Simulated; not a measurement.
# What HF and r²SCAN cost for C3H4CaF2

C3H4CaF2 has 10 atoms, and is taken here as neutral and with spin multiplicity 1. A run at the r²SCAN-D4/def2-SVP level (114 basis functions) took 3.3 s, on 2 threads of an Arm Neoverse V1. Every run below took under ten seconds.

Neighbour distances include: Ca–F 1.86 to 2.79 Å, Ca–C 2.27 to 2.90 Å, C–F 1.39 Å, C–C 1.31 to 1.50 Å. Single points, run with an electronic-structure code. Hardware for each run: 2 threads of an Arm Neoverse V1.

| Method | Basis | Energy (hartree) | Wall time | Notes |
| --- | --- | --- | --- | --- |
| r²SCAN-D4 | def2-SVP (114 functions) | −993.52212 | 3.3 s | no search from other starts |
| HF | STO-3G (42 functions) | −980.41503 | 0.24 s |  |

No cost ratio is given, since the runs differ in settings.

The r²SCAN-D4/def2-SVP run was launched with `dft run input.yaml --threads 2 --pin off --max-ram 4350MiB --events-out events.jsonl --progress --plain --runs-dir runs`.

Times are wall-clock times, each measured once on a host shared with other jobs, which makes it rough. The program was a development build of December 2026, and later builds may differ in speed. Unless noted, its times include a search for a lower state from other starts. The results hold for the settings shown, and need not be converged.
